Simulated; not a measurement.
# What HF and r²SCAN cost for C5H5BF3N

C5H5BF3N (SMILES NC1=CC=C(C(F)(F)F)B1) has 15 atoms, and is taken here as neutral and with spin multiplicity 1. A run at the r²SCAN-D4/def2-SVP level (165 basis functions) took 11 s, on 2 threads of an AMD EPYC (Zen 3). Every run below took under a minute.

Neighbour distances include: C–F 1.35 to 1.36 Å, C–N 1.34 Å, C–C 1.36 to 1.48 Å, B–C 1.52 to 1.63 Å. Single points, computed with an electronic-structure code. Hardware for each run: 2 threads of an AMD EPYC (Zen 3).

| Method | Basis | Energy (hartree) | HOMO–LUMO gap (eV) | Wall time | Notes |
| --- | --- | --- | --- | --- | --- |
| r²SCAN-D4 | def2-SVP (165 functions) | −571.92623 | 1.21 | 11 s | no search from other starts |
| HF | STO-3G (55 functions) | −562.09689 | – | 1.5 s |  |

No ratio is drawn from the two times, since the runs differ in settings.

The r²SCAN-D4/def2-SVP run was launched with `dft run input.yaml --threads 2 --pin off --max-ram 5220MiB --events-out events.jsonl --progress --plain --runs-dir runs`.

Each time is the wall time of a single run on a host shared with other jobs, which makes it rough. The program was a development build of December 2026, and later builds may differ in speed. Unless noted, its times include a search for a lower state from other starts. Results belong to these settings; their convergence is not shown here.
